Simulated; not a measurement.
# C3H10GeSi2 at 3 levels of theory: results, times and hardware

C3H10GeSi2 (SMILES CC#C[SiH2][SiH2][GeH3]) has 16 atoms, and is taken here as neutral and with spin multiplicity 1. A run at the CCSD(T)/def2-SVP level (160 basis functions) finished in 27 s, on 4 threads of an Intel Xeon Platinum 8488C (Sapphire Rapids). Every run below took under a minute.

Neighbour distances include: Ge–Si 2.39 Å, Si–Si 2.36 Å, Si–C 1.83 Å, C–C 1.23 to 1.45 Å. Single points, run with an electronic-structure code. Each run used 4 threads of an Intel Xeon Platinum 8488C (Sapphire Rapids).
- MP2 (def2-TZVPP, 365 functions; 22 frozen orbitals): 11 s; energy −2773.66241 hartree, correlation energy −0.98860 hartree
- CCSD(T) (def2-SVP, 160 functions; 22 frozen orbitals): 27 s; energy −2773.00828 hartree, correlation energy −0.93158 hartree

No ratio is drawn from the two times, since the runs differ in settings.

Another geometry was used too. Neighbour distances include: Ge–Si 2.34 Å, Si–Si 2.32 Å, Si–C 1.84 Å, C–C 1.21 to 1.45 Å. Single point, computed with an electronic-structure code. Settings: def2-SVP (160 functions); no search from other starts. r²SCAN-D4 took 1.6 s on 4 threads of an Intel Xeon Platinum 8488C (Sapphire Rapids). Result: energy −2775.60013 hartree.

The CCSD(T)/def2-SVP run was launched with `dft run input.yaml --threads 4 --pin off --max-ram 7830MiB --events-out events.jsonl --progress --plain --runs-dir runs`.

Each time is the wall time of a single run on a shared host, where other jobs can slow it. The times of the program are those of a development build of December 2026. Unless noted, its times include a search for a lower state from other starts. The results hold for the settings shown, and need not be converged.
